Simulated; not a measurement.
# The cost of calculations on C10H16HfP2

C10H16HfP2 has 29 atoms, and is taken here with a charge of +1 and with spin multiplicity 2. A run at the RPA@PBE0/def2-mTZVPP level (360 basis functions) finished in 2.1 min, on 4 threads of an Arm Neoverse V1. Every run below took under five minutes.

Neighbour distances include: Hf–P 2.59 Å, Hf–C 2.39 to 2.57 Å, C–C 1.42 to 1.45 Å, P–H 1.43 to 1.46 Å. Single points, run with an electronic-structure code. Settings: def2-SVP (288 functions); unrestricted; no search from other starts; core potential. Each run used 4 threads of an Arm Neoverse V1.

| Method | Energy (hartree) | Wall time | Notes |
| --- | --- | --- | --- |
| PBE-D4 | −1119.98142 | 20 s | started from an earlier run |
| r²SCAN-D4 | −1120.51495 | 44 s | started from an earlier run |
| PBE0-D4 | −1120.06353 | 31 s |  |

No ratio to PBE-D4 is drawn for r²SCAN-D4 or PBE0-D4, because of different settings or a start from an earlier run.

Another geometry was used too. Neighbour distances include: Hf–P 2.36 to 2.41 Å, Hf–C 2.32 to 2.70 Å, C–C 1.20 to 1.64 Å, P–H 1.37 to 1.69 Å. The geometry need not be a minimum. Single point, computed with an electronic-structure code. Settings: def2-mTZVPP (360 functions); unrestricted; no search from other starts; core potential. RPA@PBE0 (20 frozen orbitals) took 2.1 min on 4 threads of an Arm Neoverse V1. Result: energy −1119.29514 hartree, correlation energy −2.87000 hartree.

The RPA@PBE0/def2-mTZVPP run was launched with `dft run in.yaml --threads 4 --pin off --events-out ev --progress --plain --max-ram 6963MiB`.

Times are wall-clock times, each measured once on a shared host, where other jobs can slow it. The program was a development build of December 2026, and later builds may differ in speed. The results hold for the settings shown, and need not be converged.
